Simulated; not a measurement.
# C13H24: results and run times by method

C13H24 has 37 atoms, and is taken here with a charge of +1 and with spin multiplicity 2. A run at the PBE0-D4/def2-SVP level (302 basis functions) finished in 57 s, on 4 threads of an Arm Neoverse V1, building on an earlier run. Every run below took under five minutes.

Neighbour distances: C–C 1.37 to 1.54 Å, C–H 1.09 to 1.11 Å. Single points, run with an electronic-structure code. Settings: def2-SVP (302 functions); unrestricted; no search from other starts; started from an earlier run. Hardware for each run: 4 threads of an Arm Neoverse V1.

| Method | Energy (hartree) | Wall time |
| --- | --- | --- |
| PBE-D4 | −508.44210 | 14 s |
| PBE0-D4 | −508.52068 | 57 s |

No cost ratio is given, because of a start from an earlier run.

Neighbour distances at the start: C–C 1.34 to 1.54 Å, C–H 1.09 to 1.11 Å. Geometry optimisation, computed with an electronic-structure code. Settings: def2-SVP (302 functions); unrestricted; no search from other starts. r²SCAN-D4 took 2.9 min on 4 threads of an Arm Neoverse V1. Result: energy −508.80845 hartree.

The PBE0-D4 run was launched with `dft run in.yaml --threads 4 --pin off --events-out ev --progress --plain --max-ram 6963MiB`.

Each time is the wall time of a single run on a host shared with other jobs, which makes it rough. The program was a development build of December 2026, and later builds may differ in speed. The results hold for the settings shown, and need not be converged.
